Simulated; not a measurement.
# CH6FOSi: results and run times by method

CH6FOSi (SMILES C[SiH]([OH2+])F) has 10 atoms, and is taken here with a charge of +1 and with spin multiplicity 1. A run at the CCSD(T)/def2-SVP level (90 basis functions) took 24 s, on 1 thread of an Intel Xeon at 2.5 GHz (Skylake/Cascade Lake).

Neighbour distances include: Si–F 1.60 Å, Si–O 1.87 Å, Si–C 1.83 Å, Si–H 1.47 Å. Single points, run with an electronic-structure code. Hardware for each run: 1 thread of an Intel Xeon at 2.5 GHz (Skylake/Cascade Lake).

| Method | Basis | Energy (hartree) | Correlation energy (hartree) | HOMO–LUMO gap (eV) | Wall time | Notes |
| --- | --- | --- | --- | --- | --- | --- |
| PBE0 | def2-TZVPD (214 functions) | −505.85664 | – | 9.11 | 23 s | also forces |
| MP2 | def2-TZVPP (219 functions) | −505.34520 | −0.78781 | – | 19 s | 8 frozen orbitals |
| CCSD(T) | def2-SVP (90 functions) | −504.84369 | −0.66601 | – | 24 s | 8 frozen orbitals |

No ratio to PBE0/def2-TZVPD is drawn for MP2/def2-TZVPP or CCSD(T)/def2-SVP, since the runs differ in settings. A busy host probably lengthened the run of CCSD(T)/def2-SVP.

Another geometry was used too. Neighbour distances include: Si–F 1.59 Å, Si–O 1.91 Å, Si–C 1.87 Å, Si–H 1.44 Å. Single point, computed with an electronic-structure code. Settings: def2-SVP (90 functions); no search from other starts. r²SCAN-D4 took 4.2 s on 1 thread of an Intel Xeon at 2.5 GHz (Skylake/Cascade Lake). Result: energy −505.69736 hartree.

The CCSD(T)/def2-SVP run was launched with `dft run input.yaml --threads 1 --pin off --max-ram 2610MiB --events-out events.jsonl --progress --plain --runs-dir runs`.

Times are wall-clock times, each measured once on a host shared with other jobs, which makes it rough. The times of the program are those of a development build of December 2026. Unless noted, its times include a search for a lower state from other starts. Results belong to these settings; their convergence is not shown here.
